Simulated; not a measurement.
# What PBE and CCSD(T) cost for CH4ClNOSi

CH4ClNOSi has 9 atoms, and is taken here as neutral and with spin multiplicity 1. A run at the CCSD(T)/def2-TZVPP level (233 basis functions) finished in 1.7 min, on 4 threads of an Arm Neoverse V1. Every run below took under five minutes.

Neighbour distances include: Si–Cl 2.05 Å, Si–O 1.66 Å, Si–N 1.71 Å, Si–C 2.21 Å. Single points, run with an electronic-structure code. Hardware for each run: 4 threads of an Arm Neoverse V1.

| Method | Basis | Energy (hartree) | Correlation energy (hartree) | HOMO–LUMO gap (eV) | Dipole (D) | Wall time | Notes |
| --- | --- | --- | --- | --- | --- | --- | --- |
| PBE-D4 | def2-TZVPP (233 functions) | −919.83887 | – | 5.23 | 1.95 | 2.2 s | also forces |
| r²SCAN-D4 | def2-TZVPP (233 functions) | −920.22300 | – | 5.89 | 1.98 | 4.4 s | also forces |
| PBE0-D4 | def2-TZVPP (233 functions) | −919.91100 | – | 7.57 | – | 2.7 s |  |
| ωB97M-V | def2-TZVPP (233 functions) | −920.27005 | – | 11.69 | 1.99 | 11 s | also forces |
| ωB97X-V | def2-TZVPP (233 functions) | −920.20063 | – | 12.10 | – | 7.0 s |  |
| B2PLYP | def2-TZVPP (233 functions) | −919.99179 | – | – | – | 4.8 s | 13 frozen orbitals |
| MP2 | def2-QZVPP (431 functions) | −919.14342 | −0.98141 | – | – | 17 s | 13 frozen orbitals |
| CCSD(T) | def2-TZVPP (233 functions) | −919.11463 | −0.98290 | – | – | 1.7 min | 13 frozen orbitals |

On like hardware and at like settings, r²SCAN-D4/def2-TZVPP took about 2.0 times as long as PBE-D4/def2-TZVPP, and ωB97M-V/def2-TZVPP about 4.8 times. No ratio to PBE-D4/def2-TZVPP is drawn for the other higher levels, since the runs differ in settings.

The CCSD(T)/def2-TZVPP run was launched with `dft run in.yaml --threads 4 --pin off --events-out ev --progress --plain --max-ram 10444MiB`.

Each time is the wall time of a single run on a host shared with other jobs, which makes it rough. The times of the program are those of a development build of December 2026. Unless noted, its times include a search for a lower state from other starts. Results belong to these settings; their convergence is not shown here.
